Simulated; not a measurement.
# How long does PBE0 take for Li5H8?

Li5H8 has 13 atoms, and is taken here with a charge of +1 and with spin multiplicity 3, which need not be its ground state. A run at the PBE0-D4/def2-TZVP level (118 basis functions) took 3.5 s, on 4 threads of an Arm Neoverse V1. Every run below took under ten seconds.

Neighbour distances: Li–Li 2.44 to 3.12 Å, Li–H 1.73 to 1.89 Å, H–H 0.75 Å. No bond of normal length joins Li5H4, H2 and H2, which come within 2.09 Å. Single points, computed with an electronic-structure code. Settings: def2-TZVP (118 functions); unrestricted; no search from other starts. Each run used 4 threads of an Arm Neoverse V1.

| Method | Energy (hartree) | Wall time | Notes |
| --- | --- | --- | --- |
| PBE-D4 | −41.94264 | 1.9 s | started from an earlier run |
| r²SCAN-D4 | −42.04324 | 3.8 s | started from an earlier run |
| PBE0-D4 | −41.95875 | 3.5 s |  |

No ratio to PBE-D4 is drawn for r²SCAN-D4 or PBE0-D4, because of different settings or a start from an earlier run.

The PBE0-D4 run was launched with `dft run in.yaml --threads 4 --pin off --events-out ev --progress --plain --max-ram 3916MiB`.

Each time is the wall time of a single run on a shared host, where other jobs can slow it. The times of the program are those of a development build of December 2026. Results belong to these settings; their convergence is not shown here.
